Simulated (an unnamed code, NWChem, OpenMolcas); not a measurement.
How long does CCSD(T) take for InSiH5?

InSiH5 has 7 atoms, and is taken here with a charge of +1 and with spin multiplicity 2. A run at the CCSD(T)/def2-TZVP level (117 basis functions) needed 2.8 min in the unnamed code, on 1 thread of an Arm Neoverse V2.

Neighbour distances: In–Si 2.57 Å, In–H 1.73 Å, Si–H 1.49 Å. Single points, computed with the unnamed code. Settings: def2-TZVP (117 functions); unrestricted; core potential. Each one ran with 1 thread of an Arm Neoverse V2.

Method   Energy (hartree)  Correlation energy (hartree)  Wall time  Notes
PBE      −482.10490        –                             16 s
revPBE   −482.26065        –                             15 s
r²SCAN   −482.30392        –                             35 s
HF       −480.71163        –                             11 s
B3LYP    −482.35935        –                             26 s
PBE0     −482.13425        –                             24 s
ωB97M-V  −482.16206        –                             3.0 min
B2PLYP   −481.91126        –                             32 s       9 frozen orbitals
MP2      −481.09453        −0.38290                      9.6 s      9 frozen orbitals
RPA@PBE  −481.33707        −0.67029                      37 s       9 frozen orbitals
CCSD(T)  −481.14253        −0.43090                      2.8 min    9 frozen orbitals

No ratio to PBE is drawn for the higher levels, because of different settings or searches for a lower state. MP2 gives 89 % of the correlation energy of CCSD(T).

The geometry is the same as above. Single points, run with OpenMolcas 26.06. Settings: def2-TZVP (117 functions); unrestricted; core potential. Hardware for each run: 1 thread of an Arm Neoverse V1.

Method  Energy (hartree)
PBE     −482.10490
r²SCAN  −482.30383
HF      −480.71163
B3LYP   −482.35935

The geometry is the same as above. Single points, run with NWChem 7.3.0. Settings: unrestricted.

Method  Basis                       Energy (hartree)  Correlation energy (hartree)  Notes
PBE     def2-TZVP (117 functions)   −482.10490        –                             core potential
r²SCAN  DGauss-DZVP (64 functions)  −6033.94120       –
HF      def2-TZVP (117 functions)   −480.71163        –                             core potential
PBE0    def2-TZVP (117 functions)   −482.13425        –                             core potential
MP2     def2-TZVP (117 functions)   −481.09453        −0.38290                      9 frozen orbitals; core potential

The CCSD(T)/def2-TZVP run was launched with:
    dft run input.yaml --threads 1 --pin off --max-ram 3480MiB --events-out events.jsonl --progress --plain --runs-dir runs

Each time is the wall time of a single run on a shared host, where other jobs can slow it. The times of the unnamed code are those of a development build of December 2026. Unless noted, its times include a search for a lower state from other starts. Results belong to these settings; their convergence is not shown here.
